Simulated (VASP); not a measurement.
# Ra at 2 levels of theory: results, times and hardware

The system is a crystal of composition Ra. A run at the r²SCAN level (2 atoms, 10×10×6 k mesh) needed 8.8 min in VASP, with 1 MPI rank on an Intel Xeon. Every run below took under ten minutes.

Cell: 2 atoms, space group P6_3/mmc, edges of 4.655, 4.655 and 7.603 Å, angles of 90°, 90° and 120°, 71.32 Å³ per atom. Single points with forces and stress, run with VASP 6.6.1. Settings: no spin polarisation. Hardware for each run: 1 MPI rank on an Intel Xeon.
- PBE (plane waves to 500 eV with PAW (Ra_sv); 6×6×4 mesh): 33 s; no gap, pressure 0.0 GPa
- r²SCAN (plane waves to 550 eV with PAW (Ra_sv); 10×10×6 mesh): 8.8 min; no gap, pressure 0.2 GPa

No ratio is drawn from the two times, since the runs differ in settings. The time of r²SCAN includes a first step with PBE, which took 78 s.

Each step of the r²SCAN run was launched with `mpirun -np 1 vasp_std > vasp.out`.

Times are wall-clock times, each measured once on a host shared with other jobs, which makes it rough. The results hold for the settings shown, and need not be converged.
